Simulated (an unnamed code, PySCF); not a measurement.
# CH7AlN2: results and run times by method

CH7AlN2 has 11 atoms, and is taken here as neutral and with spin multiplicity 1. A run at the CCSD(T)/def2-TZVPP level (233 basis functions) took 51 s in the unnamed code, on 4 threads of a virtual AMD Turin.

Neighbour distances: Al–N 1.77 Å, Al–C 1.95 Å, N–H 1.01 Å, C–H 1.09 Å. The geometry need not be a minimum. Single points, computed with the unnamed code. Each one ran with 4 threads of a virtual AMD Turin.

| Method | Basis | Energy (hartree) | Correlation energy (hartree) | HOMO–LUMO gap (eV) | Wall time | Notes |
| --- | --- | --- | --- | --- | --- | --- |
| BLYP-D4 | def2-TZVPP (233 functions) | −394.37044 | – | – | 2.1 s |  |
| PBE-D4 | def2-TZVPP (233 functions) | −394.08715 | – | – | 1.9 s |  |
| B97M-V | def2-TZVPP (233 functions) | −394.34083 | – | – | 5.5 s |  |
| r²SCAN-D4 | def2-TZVPP (233 functions) | −394.30449 | – | – | 3.2 s |  |
| B3LYP-D4 | def2-TZVPP (233 functions) | −394.46005 | – | – | 2.4 s |  |
| PBE0-D4 | def2-TZVPP (233 functions) | −394.12596 | – | 7.09 | 2.4 s |  |
| ωB97M-V | def2-TZVPP (233 functions) | −394.32885 | – | – | 5.5 s |  |
| B2PLYP | def2-TZVPP (233 functions) | −394.17563 | – | – | 4.5 s | 8 frozen orbitals |
| MP2 | def2-QZVPP (451 functions) | −393.68257 | −0.74182 | – | 15 s | 8 frozen orbitals |
| RPA@PBE | def2-TZVPP (233 functions) | −394.02690 | −1.14114 | – | 6.0 s | 8 frozen orbitals |
| CCSD(T) | def2-TZVPP (233 functions) | −393.67981 | −0.75463 | – | 51 s | 8 frozen orbitals |

With matching settings and hardware, B2PLYP/def2-TZVPP took about 2.4 times as long as PBE-D4/def2-TZVPP, RPA@PBE/def2-TZVPP about 3.2 times and CCSD(T)/def2-TZVPP about 27 times. No ratio to PBE-D4/def2-TZVPP is drawn for MP2/def2-QZVPP, since the runs differ in settings.

Neighbour distances: Al–N 1.77 Å, Al–C 1.95 Å, N–H 1.01 Å, C–H 1.09 Å. Single points, computed with PySCF 2.14.0.

| Method | Basis | Energy (hartree) | Correlation energy (hartree) | HOMO–LUMO gap (eV) | Dipole (D) | Notes |
| --- | --- | --- | --- | --- | --- | --- |
| BLYP | def2-TZVP (172 functions) | −394.35078 | – | 4.79 | 0.67 | also forces |
| HF | def2-SVP (95 functions) | −392.65508 | – | 13.46 | 0.70 | also forces |
| PBE0 | def2-SVP (95 functions) | −393.84879 | – | 7.21 | 0.75 | also forces |
| MP2 | def2-SVP (95 functions) | −393.20949 | −0.55441 | – | – | 8 frozen orbitals |
| CCSD(T) | pcseg-1 (95 functions) | −393.39543 | −0.60961 | – | – | 8 frozen orbitals |

The CCSD(T)/def2-TZVPP run was launched with `dft run in.yaml --threads 4 --pin off --events-out ev --progress --plain --max-ram 9574MiB`.

Times are wall-clock times, each measured once on a shared host, where other jobs can slow it. The times of the unnamed code are those of a development build of December 2026. Unless noted, its times include a search for a lower state from other starts. Results belong to these settings; their convergence is not shown here.
